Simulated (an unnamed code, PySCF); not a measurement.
# Timings for C5H7F3O: r²SCAN, CCSD(T) and more

C5H7F3O (SMILES COC1CC1C(F)(F)F) has 16 atoms, and is taken here as neutral and with spin multiplicity 1. A run at the CCSD(T)/def2-SVP level (161 basis functions) needed 4.0 min in the unnamed code, on 2 threads of an Intel Xeon at 2.5 GHz (Skylake/Cascade Lake).

Neighbour distances: C–F 1.35 Å, C–O 1.38 to 1.41 Å, C–C 1.49 to 1.52 Å, C–H 1.09 to 1.11 Å. Single points, run with the unnamed code. Each one ran with 2 threads of an Intel Xeon at 2.5 GHz (Skylake/Cascade Lake).
- MP2 (def2-TZVPP, 377 functions; 9 frozen orbitals): 52 s; energy −568.60284 hartree, correlation energy −1.80349 hartree
- CCSD(T) (def2-SVP, 161 functions; 9 frozen orbitals): 4.0 min; energy −567.62829 hartree, correlation energy −1.50529 hartree

No ratio is drawn from the two times, since the runs differ in settings.

Another geometry was used too. Neighbour distances: C–F 1.34 to 1.35 Å, C–O 1.38 to 1.41 Å, C–C 1.49 to 1.52 Å, C–H 1.08 to 1.10 Å. TDDFT calculation with polarisability, run with PySCF 2.14.0 (with in-house routines). Settings: def2-SVPD (248 functions); density fitting; mPW1PW91 (6 singlets and 2 triplets; Tamm–Dancoff). Result: lowest singlet excitation 7.36 eV, HOMO–LUMO gap 8.51 eV.

Another geometry was used too. Neighbour distances: C–F 1.33 to 1.35 Å, C–O 1.38 to 1.41 Å, C–C 1.49 to 1.52 Å, C–H 1.08 to 1.10 Å. Single point, computed with the unnamed code. Settings: def2-SVP (161 functions); no search from other starts. r²SCAN-D4 took 6.3 s on 2 threads of an Intel Xeon at 2.5 GHz (Skylake/Cascade Lake). Result: energy −568.76006 hartree, HOMO–LUMO gap 7.39 eV.

The CCSD(T)/def2-SVP run was launched with `dft run input.yaml --threads 2 --pin off --max-ram 5220MiB --events-out events.jsonl --progress --plain --runs-dir runs`.

Each time is the wall time of a single run on a shared host, where other jobs can slow it. The times of the unnamed code are those of a development build of December 2026. Unless noted, its times include a search for a lower state from other starts. Results belong to these settings; their convergence is not shown here.
